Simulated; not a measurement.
# What PBE and CCSD(T) cost for CHS2

CHS2 has 4 atoms, and is taken here with a charge of −1 and with spin multiplicity 1. A run at the CCSD(T)/def2-TZVPPD level (156 basis functions) needed 22 s, on 2 threads of an Intel Xeon Platinum 8259CL (Cascade Lake).

Neighbour distances: C–S 1.66 to 1.71 Å, S–H 1.39 Å. Single points, run with an electronic-structure code. Settings: def2-TZVPPD (156 functions). Hardware for each run: 2 threads of an Intel Xeon Platinum 8259CL (Cascade Lake).
- PBE-D4: 2.5 s; energy −834.73930 hartree
- r²SCAN-D4: 3.6 s; energy −835.04197 hartree
- B3LYP-D4: 3.6 s; energy −835.16175 hartree
- PBE0-D4: 2.6 s; energy −834.79395 hartree, HOMO–LUMO gap 3.46 eV
- ωB97M-V: 8.5 s; energy −835.05917 hartree
- CCSD(T) (11 frozen orbitals): 22 s; energy −834.08525 hartree, correlation energy −0.57794 hartree

With matching settings and hardware, r²SCAN-D4 took about 1.4 times as long as PBE-D4, ωB97M-V about 3.4 times and CCSD(T) about 8.8 times. The highest filled level lies above zero in at least one run, where the extra charge is then held only by the finite basis.

The CCSD(T) run was launched with `dft run in.yaml --threads 2 --pin off --events-out ev --progress --plain --max-ram 4352MiB`.

Each time is the wall time of a single run on a shared host, where other jobs can slow it. The times of the program are those of a development build of December 2026. Unless noted, its times include a search for a lower state from other starts. Results belong to these settings; their convergence is not shown here.
